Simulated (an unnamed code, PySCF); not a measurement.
# The cost of calculations on AsH

AsH has 2 atoms, and is taken here with a charge of +1 and with spin multiplicity 2. A run at the full CI/cc-pVTZ level (57 basis functions) finished in 48 s in the unnamed code, on 1 thread of an Arm Neoverse V1.

Neighbour distances: As–H 1.53 Å. The geometry need not be a minimum. Single points, run with the unnamed code.

| Method | Basis | Energy (hartree) | Correlation energy (hartree) | Wall time | Hardware | Notes |
| --- | --- | --- | --- | --- | --- | --- |
| BLYP | cc-pVQZ (98 functions) | −2236.16367 | – | 4.5 s | 1 × NVIDIA H100 + 2 threads, AMD EPYC 7R13 (Zen 3) | unrestricted |
| PBE | cc-pVQZ (98 functions) | −2235.76703 | – | 4.1 s | 1 × NVIDIA H100 + 2 threads, AMD EPYC 7R13 (Zen 3) | unrestricted |
| r²SCAN | cc-pVQZ (98 functions) | −2236.08985 | – | 2.2 s | 1 × NVIDIA H100 + 2 threads, AMD EPYC 7R13 (Zen 3) | unrestricted |
| HF | cc-pVQZ (98 functions) | −2234.47096 | – | 1.8 s | 1 thread, AMD EPYC 7R13 (Zen 3) | unrestricted |
| B3LYP | cc-pVQZ (98 functions) | −2236.15255 | – | 4.0 s | 1 × NVIDIA H100 + 2 threads, AMD EPYC 7R13 (Zen 3) | unrestricted |
| PBE0 | cc-pVQZ (98 functions) | −2235.83290 | – | 2.2 s | 1 × NVIDIA H100 + 2 threads, AMD EPYC 7R13 (Zen 3) | unrestricted |
| ωB97M-V | cc-pVQZ (98 functions) | −2235.98423 | – | 2.9 s | 1 × NVIDIA H100 + 2 threads, AMD EPYC 7R13 (Zen 3) | unrestricted |
| B2PLYP | cc-pVQZ (98 functions) | −2235.70044 | – | 7.0 s | 1 × NVIDIA H100 + 2 threads, AMD EPYC 7R13 (Zen 3) | 14 frozen orbitals; unrestricted |
| MP2 | aug-cc-pVDZ (45 functions) | −2234.48023 | −0.08772 | 2.2 s | 1 thread, Arm Neoverse N1 | 9 frozen orbitals; restricted open-shell; also forces |
| RPA@PBE | cc-pVQZ (98 functions) | −2234.65634 | −0.20410 | 6.0 s | 1 × NVIDIA H100 + 2 threads, AMD EPYC 7R13 (Zen 3) | 14 frozen orbitals; unrestricted |
| MRCISD+Q(3,3) | cc-pVQZ (98 functions) | −2234.58230 | – | 4.6 s | 1 × NVIDIA H100 + 2 threads, AMD EPYC 7R13 (Zen 3) | frozen core; restricted open-shell |
| CCSD(T) | cc-pVQZ (98 functions) | −2234.58120 | −0.11020 | 9.0 s | 1 thread, AMD EPYC 7R13 (Zen 3) | 14 frozen orbitals; unrestricted |
| CCSDT | cc-pVTZ (57 functions) | −2234.57403 | −0.10612 | 12 s | 1 thread, Arm Neoverse N1 | 14 frozen orbitals; unrestricted; no search from other starts |
| CCSDT(Q) | cc-pVQZ (98 functions) | −2234.58182 | −0.11082 | 7.5 s | 1 × NVIDIA H100 + 2 threads, AMD EPYC 7R13 (Zen 3) | 14 frozen orbitals; unrestricted |
| full CI | cc-pVTZ (57 functions) | −2234.57393 | – | 48 s | 1 thread, Arm Neoverse V1 | 14 frozen orbitals; restricted open-shell |

No ratio to PBE/cc-pVQZ is drawn for the higher levels, because of different hardware or settings or searches for a lower state. CCSDT(Q)/cc-pVQZ lies 0.62 millihartree below CCSD(T)/cc-pVQZ.

Neighbour distances: As–H 1.53 Å. Single points, computed with PySCF 2.14.0. Settings: def2-TZVPP (62 functions); unrestricted; density fitting.

| Method | Energy (hartree) | Correlation energy (hartree) | Notes |
| --- | --- | --- | --- |
| PBE-D4 | −2235.72263 | – |  |
| r²SCAN-D4 | −2236.04465 | – |  |
| PBE0-D4 | −2235.78810 | – |  |
| PBE-QIDH | −2235.41693 | – | 14 frozen orbitals |
| MP2 | −2234.62911 | −0.20398 | 9 frozen orbitals |
| CCSD(T) | −2234.64966 | −0.22453 | 9 frozen orbitals |

No ratio to PBE-D4 is drawn for the higher levels, because of different hardware or possibly different loads on the hosts. MP2 gives 91 % of the correlation energy of CCSD(T). A busy host probably lengthened the run of r²SCAN-D4.

Neighbour distances: As–H 1.53 Å. Single points, run with the unnamed code.

| Method | Basis | Energy (hartree) | Wall time | Hardware | Notes |
| --- | --- | --- | --- | --- | --- |
| PBE | aug-cc-pVDZ (45 functions) | −2235.69432 | 2.9 s | 1 thread, Intel Xeon at 2.5 GHz | unrestricted |
| full CI | cc-pVTZ (57 functions) | −2234.57393 | 13 s | 1 × NVIDIA H100 + 2 threads, AMD EPYC 7R13 (Zen 3) | 14 frozen orbitals; restricted open-shell |

The full CI/cc-pVTZ (CPU) run was launched with `dft run in.yaml --threads 1 --pin off --events-out ev --progress --plain --max-ram 2393MiB`.

Times are wall-clock times, each measured once on a host shared with other jobs, which makes it rough. Other jobs may have used the GPU too. The times of the unnamed code are those of a development build of December 2026. Unless noted, its times include a search for a lower state from other starts. Results belong to these settings; their convergence is not shown here.
